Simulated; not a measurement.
# CH7BN at 6 levels of theory: results, times and hardware

CH7BN has 10 atoms, and is taken here with a charge of +1 and with spin multiplicity 1. A run at the CCSD(T)/def2-TZVPP level (191 basis functions) finished in 27 s, on 2 threads of an Arm Neoverse V2.

Neighbour distances include: C–N 1.27 Å, B–N 1.54 Å, N–H 1.02 Å, C–H 1.09 Å. Single points, run with an electronic-structure code. Settings: def2-TZVPP (191 functions). Each one ran with 2 threads of an Arm Neoverse V2.
- PBE-D4: 1.4 s; energy −121.48720 hartree
- r²SCAN-D4: 2.5 s; energy −121.57969 hartree
- B3LYP-D4: 1.9 s; energy −121.67722 hartree
- PBE0-D4: 1.8 s; energy −121.50502 hartree, HOMO–LUMO gap 7.71 eV
- ωB97M-V: 6.0 s; energy −121.58184 hartree
- CCSD(T) (3 frozen orbitals): 27 s; energy −121.38892 hartree, correlation energy −0.55657 hartree

At the same numerical settings on the same kind of machine, r²SCAN-D4 took about 1.8 times as long as PBE-D4, ωB97M-V about 4.5 times and CCSD(T) about 20 times.

The CCSD(T) run was launched with `dft run in.yaml --threads 2 --pin off --events-out ev --progress --plain --max-ram 4352MiB`.

Each time is the wall time of a single run on a shared host, where other jobs can slow it. The program was a development build of December 2026, and later builds may differ in speed. Unless noted, its times include a search for a lower state from other starts. The results hold for the settings shown, and need not be converged.
